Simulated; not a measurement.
# The cost of calculations on MoN4H6

MoN4H6 has 11 atoms, and is taken here with a charge of −1 and with spin multiplicity 2. A run at the PBE0-D4/def2-TZVPD level (242 basis functions) needed 25 s, on 2 threads of an Intel Xeon 6975P-C (Granite Rapids), building on an earlier run. Every run below took under a minute.

Neighbour distances: Mo–N 1.65 to 1.96 Å, N–H 1.02 to 1.03 Å. Single points, run with an electronic-structure code. Settings: def2-TZVPD (242 functions); unrestricted; no search from other starts; core potential; started from an earlier run. Each one ran with 2 threads of an Intel Xeon 6975P-C (Granite Rapids).
- PBE-D4: 26 s; energy −290.80940 hartree
- r²SCAN-D4: 46 s; energy −290.93287 hartree
- PBE0-D4: 25 s; energy −290.73794 hartree

No ratio to PBE-D4 is drawn for r²SCAN-D4 or PBE0-D4, because of a start from an earlier run. The highest filled level lies above zero in at least one run, where the extra charge is then held only by the finite basis.

The PBE0-D4 run was launched with `dft run in.yaml --threads 2 --pin off --events-out ev --progress --plain --max-ram 4352MiB`.

Times are wall-clock times, each measured once on a host shared with other jobs, which makes it rough. The times of the program are those of a development build of December 2026. The results hold for the settings shown, and need not be converged.
